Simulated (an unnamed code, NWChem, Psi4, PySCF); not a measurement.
# C2HClO: results and run times by method

C2HClO (SMILES O=C=CCl) has 5 atoms, and is taken here as neutral and with spin multiplicity 1.

Neighbour distances: C–Cl 1.75 Å, C–O 1.16 Å, C–C 1.30 Å, C–H 1.07 Å. Single points, run with the unnamed code. Hardware for each run: 1 thread of an Intel Xeon Platinum 8488C (Sapphire Rapids).

| Method | Basis | Energy (hartree) | Correlation energy (hartree) | HOMO–LUMO gap (eV) | Dipole (D) | Wall time | Notes |
| --- | --- | --- | --- | --- | --- | --- | --- |
| PBE | cc-pVDZ (65 functions) | −611.84287 | – | 2.51 | 1.08 | 2.3 s | also forces |
| SVWN5 | def2-SVPD (98 functions) | −609.23226 | – | 2.40 | – | 3.6 s |  |
| HF | def2-SVPD (98 functions) | −610.37586 | – | 11.92 | – | 2.8 s |  |
| B3LYP | 6-31G* (66 functions) | −612.17799 | – | 4.43 | – | 3.9 s |  |
| PBE0 | pcseg-1 (65 functions) | −611.81135 | – | 4.87 | 1.26 | 2.9 s | also forces |
| MP2 | def2-SVPD (98 functions) | −610.96759 | −0.59173 | – | – | 3.9 s | 8 frozen orbitals |
| MRCISD+Q(2,2) | STO-3G (25 functions) | −603.94110 | – | – | – | 0.32 s |  |
| CCSD | 3-21G (42 functions) | −609.18958 | −0.35827 | – | – | 0.38 s | 8 frozen orbitals; density fitting; scalar-relativistic |

At the same numerical settings on the same kind of machine, MP2/def2-SVPD took about 1.1 times as long as SVWN5/def2-SVPD. No ratio to SVWN5/def2-SVPD is drawn for the other higher levels, since the runs differ in settings.

The geometry is the same as above. Single points, computed with Psi4 1.11.

| Method | Basis | Energy (hartree) | Correlation energy (hartree) | HOMO–LUMO gap (eV) | Dipole (D) | Hardware | Notes |
| --- | --- | --- | --- | --- | --- | --- | --- |
| TPSS | STO-3G (25 functions) | −605.22841 | – | 2.82 | 1.46 | 1 thread, Intel Xeon Platinum 8259CL (Cascade Lake) |  |
| PBE0 | pcseg-1 (65 functions) | −611.81135 | – | 4.87 | 1.26 | 1 thread, Intel Xeon 6975P-C (Granite Rapids) |  |
| MP2 | cc-pVQZ (254 functions) | −611.49304 | −0.77404 | – | – | 1 thread, Intel Xeon 6975P-C (Granite Rapids) | 8 frozen orbitals; density fitting; density fitting for correlation |
| CCSD(T) | 6-31G* (66 functions) | −611.20098 | −0.59313 | – | – | 1 thread, Intel Xeon 6975P-C (Granite Rapids) | 8 frozen orbitals; Cholesky decomposition; Cholesky for correlation; Cartesian functions |

No ratio to TPSS/STO-3G is drawn for PBE0/pcseg-1, MP2/cc-pVQZ or CCSD(T)/6-31G*, since the runs differ in hardware and settings.

Another geometry was used too. Neighbour distances: C–Cl 1.72 Å, C–O 1.16 Å, C–C 1.31 Å, C–H 1.08 Å. NMR calculations, run with PySCF 2.14.0 (with in-house routines). Settings: pcSseg-2 (165 functions); density fitting. Each run used 1 thread of an Arm Neoverse V1.

| Method | Mean C shielding (ppm) | Mean H shielding (ppm) | HOMO–LUMO gap (eV) |
| --- | --- | --- | --- |
| KT3 | 60.3 | 27.02 | 2.70 |
| ωB97X-D | 56.6 | 27.00 | 8.65 |

At the same numerical settings on the same kind of machine, ωB97X-D took about as long as KT3.

Neighbour distances: C–Cl 1.75 Å, C–O 1.16 Å, C–C 1.30 Å, C–H 1.07 Å. Single points, computed with NWChem 7.3.0. Each one ran with 1 thread of an Intel Xeon 6975P-C (Granite Rapids).

| Method | Basis | Energy (hartree) | Correlation energy (hartree) | HOMO–LUMO gap (eV) | Dipole (D) | Notes |
| --- | --- | --- | --- | --- | --- | --- |
| PBE | cc-pVDZ (65 functions) | −611.84287 | – | 2.51 | 1.08 | also forces |
| TPSS | STO-3G (25 functions) | −605.22841 | – | 2.82 | 1.46 | also forces |
| HF | def2-SVP (65 functions) | −610.36062 | – | 12.23 | 1.49 | also forces |
| B3LYP | 6-31G* (66 functions) | −612.17799 | – | 4.43 | 1.28 | Cartesian functions; also forces |
| MP2 | def2-SVP (65 functions) | −610.92476 | −0.56414 | – | – | 8 frozen orbitals; also forces |
| CCSD | 6-31G* (62 functions) | −611.17207 | −0.56596 | – | – | 8 frozen orbitals |

No ratio to PBE/cc-pVDZ is drawn for the higher levels, since the runs differ in settings.

The MP2/cc-pVQZ run was launched with `psi4 --qcschema input.json -n 1 --memory 1600MB`.

Each time is the wall time of a single run on a shared host, where other jobs can slow it. The unnamed code was a development build of December 2026, and later builds may differ in speed. Unless noted, its times include a search for a lower state from other starts. Results belong to these settings; their convergence is not shown here.
